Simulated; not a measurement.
# The cost of calculations on C5H4F2OS

C5H4F2OS (SMILES FC(F)Oc1ccsc1) has 13 atoms, and is taken here as neutral and with spin multiplicity 1. A run at the CCSD(T)/def2-SVP level (150 basis functions) needed 57 s, on 4 threads of an Arm Neoverse V1. Every run below took under a minute.

Neighbour distances include: C–S 1.73 Å, C–F 1.34 to 1.36 Å, C–O 1.37 Å, C–C 1.37 to 1.43 Å. Single points, run with an electronic-structure code. Hardware for each run: 4 threads of an Arm Neoverse V1.

| Method | Basis | Energy (hartree) | Correlation energy (hartree) | Wall time | Notes |
| --- | --- | --- | --- | --- | --- |
| MP2 | def2-TZVPP (346 functions) | −864.81146 | −1.69016 | 13 s | 13 frozen orbitals |
| CCSD(T) | def2-SVP (150 functions) | −863.84164 | −1.41666 | 57 s | 13 frozen orbitals |

No cost ratio is given, since the runs differ in settings.

Another geometry was used too. Neighbour distances include: C–S 1.72 Å, C–F 1.34 to 1.36 Å, C–O 1.35 to 1.38 Å, C–C 1.36 to 1.42 Å. Single point, computed with an electronic-structure code. Settings: def2-SVP (150 functions); no search from other starts. r²SCAN-D4 took 2.4 s on 4 threads of an Arm Neoverse V1. Result: energy −865.29278 hartree.

The CCSD(T)/def2-SVP run was launched with `dft run input.yaml --threads 4 --pin off --max-ram 7830MiB --events-out events.jsonl --progress --plain --runs-dir runs`.

Times are wall-clock times, each measured once on a host shared with other jobs, which makes it rough. The program was a development build of December 2026, and later builds may differ in speed. Unless noted, its times include a search for a lower state from other starts. The results hold for the settings shown, and need not be converged.
